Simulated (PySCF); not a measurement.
# Timings for C4H7Br: BLYP and PBE0

C4H7Br (SMILES C=CCCBr) has 12 atoms, and is taken here as neutral and with spin multiplicity 1. A TDDFT calculation at the PBE0/def2-SVPD level (177 basis functions) needed 18 s in PySCF, on 1 thread of an Intel Xeon Platinum 8488C (Sapphire Rapids). Every run below took under a minute.

Neighbour distances: C–Br 1.96 Å, C–C 1.32 to 1.52 Å, C–H 1.08 to 1.09 Å. TDDFT calculations with polarisability, computed with PySCF 2.14.0 (with in-house routines). Settings: def2-SVPD (177 functions); density fitting. Each run used 1 thread of an Intel Xeon Platinum 8488C (Sapphire Rapids).

| Method | Lowest singlet excitation (eV) | HOMO–LUMO gap (eV) | Wall time | Notes |
| --- | --- | --- | --- | --- |
| BLYP | 5.21 | 4.99 | 20 s | 3 singlets |
| PBE0 | 5.97 | 7.22 | 18 s | 1 singlet and 2 triplets; also fields on a grid |

No ratio is drawn from the two times, since the runs differ in settings.

Times are wall-clock times, each measured once on a host shared with other jobs, which makes it rough. The results hold for the settings shown, and need not be converged.
